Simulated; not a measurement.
# How long does CCSD(T) take for C3H5?

C3H5 (SMILES C=[C+]C) has 8 atoms, and is taken here with a charge of +1 and with spin multiplicity 1. A run at the CCSD(T)/def2-TZVPP level (163 basis functions) finished in 16 s, on 2 threads of an Arm Neoverse V2. Every run below took under a minute.

Neighbour distances: C–C 1.26 to 1.40 Å, C–H 1.09 to 1.12 Å. Single points, run with an electronic-structure code. Settings: def2-TZVPP (163 functions). Hardware for each run: 2 threads of an Arm Neoverse V2.

| Method | Energy (hartree) | Correlation energy (hartree) | HOMO–LUMO gap (eV) | Wall time | Notes |
| --- | --- | --- | --- | --- | --- |
| PBE-D4 | −116.83487 | – | – | 1.1 s |  |
| r²SCAN-D4 | −116.92037 | – | – | 2.0 s |  |
| B3LYP-D4 | −117.00676 | – | – | 1.4 s |  |
| PBE0-D4 | −116.84638 | – | 5.74 | 1.4 s |  |
| ωB97M-V | −116.92957 | – | – | 4.2 s |  |
| CCSD(T) | −116.72360 | −0.51125 | – | 16 s | 3 frozen orbitals |

On like hardware and at like settings, r²SCAN-D4 took about 2.0 times as long as PBE-D4, ωB97M-V about 4.0 times and CCSD(T) about 15 times.

The CCSD(T) run was launched with `dft run in.yaml --threads 2 --pin off --events-out ev --progress --plain --max-ram 4352MiB`.

Each time is the wall time of a single run on a host shared with other jobs, which makes it rough. The program was a development build of December 2026, and later builds may differ in speed. Unless noted, its times include a search for a lower state from other starts. Results belong to these settings; their convergence is not shown here.
